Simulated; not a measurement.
AlSiNH5Cl at 2 levels of theory: results, times and hardware

AlSiNH5Cl has 9 atoms, and is taken here as neutral and with spin multiplicity 1. A run at the r²SCAN-D4/def2-SVP level (93 basis functions) took 3.0 s, on 1 thread of an Arm Neoverse V2.

Neighbour distances include: Al–Si 2.74 Å, Si–N 1.64 Å, Al–N 1.95 Å, Cl–H 1.31 Å. No bond of normal length joins AlSiNH4 and HCl, which come within 1.68 Å. Single points, computed with an electronic-structure code. Hardware for each run: 1 thread of an Arm Neoverse V2.

Method     Basis                    Energy (hartree)  HOMO–LUMO gap (eV)  Wall time  Notes
r²SCAN-D4  def2-SVP (93 functions)  −1049.39045       3.55                3.0 s      no search from other starts
HF         STO-3G (37 functions)    −1035.76926       –                   0.22 s

No ratio is drawn from the two times, since the runs differ in settings.

The r²SCAN-D4/def2-SVP run was launched with:
    dft run input.yaml --threads 1 --pin off --max-ram 2610MiB --events-out events.jsonl --progress --plain --runs-dir runs

Times are wall-clock times, each measured once on a host shared with other jobs, which makes it rough. The program was a development build of December 2026, and later builds may differ in speed. Unless noted, its times include a search for a lower state from other starts. The results hold for the settings shown, and need not be converged.
